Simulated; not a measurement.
# How long does HSE06 take for VTl3Se2S2?

The system is a crystal of composition VTl3Se2S2. A run at the HSE06 level (8 atoms, 4×4×4 k mesh) took 7.8 min, on 4 threads of an Arm Neoverse V1. Every run below took under ten minutes.

Cell: 8 atoms, space group Fmm2, edges of 6.703, 6.502 and 7.613 Å, angles of 56°, 53.6° and 70.4°, 27.68 Å³ per atom. Single points with forces, stress and bands on a path, computed with an electronic-structure code. Settings: no spin polarisation. Each one ran with 4 threads of an Arm Neoverse V1.

| Method | Basis | k mesh | Gap (eV) | Pressure (GPa) | Largest force (eV/Å) | Wall time | Notes |
| --- | --- | --- | --- | --- | --- | --- | --- |
| PBE | PAW, 420 eV | 6×6×6 | 1.36 | 2.0 | 0.143 | 29 s | also fields on a grid |
| r²SCAN | PAW, 500 eV | 6×6×6 | 1.54 | 0.9 | 0.039 | 37 s |  |
| HSE06 | PAW, 420 eV | 4×4×4 | 2.06 | 0.7 | 0.415 | 7.8 min |  |
| PBE0 | PAW, 420 eV | 4×4×4 | 2.73 | 0.7 | 0.434 | 7.8 min |  |

No ratio to PBE is drawn for r²SCAN, HSE06 or PBE0, since the runs differ in settings.

Starting cell: 8 atoms, space group Fmm2, edges of 6.695, 6.495 and 7.604 Å, angles of 56°, 53.6° and 70.4°, 27.58 Å³ per atom. Relaxation of cell and atoms, run with an electronic-structure code. Further output: fields on a grid. Settings: plane waves to 500 eV with PAW; a 4×4×4 k mesh; no spin polarisation. r²SCAN+rVV10 took 2.1 min on 4 threads of an Arm Neoverse V1. Result: relaxed volume 27.68 Å³/atom, gap 1.54 eV.

The HSE06 run was launched with `dft run input.yaml --threads 4 --pin off --max-ram 5529MiB --backend cpu --events-out ev --progress --plain --runs-dir out`.

Each time is the wall time of a single run on a host shared with other jobs, which makes it rough. The times of the program are those of a development build of December 2026. Gaps are read on the k mesh, which can miss the band edges. The results hold for the settings shown, and need not be converged.
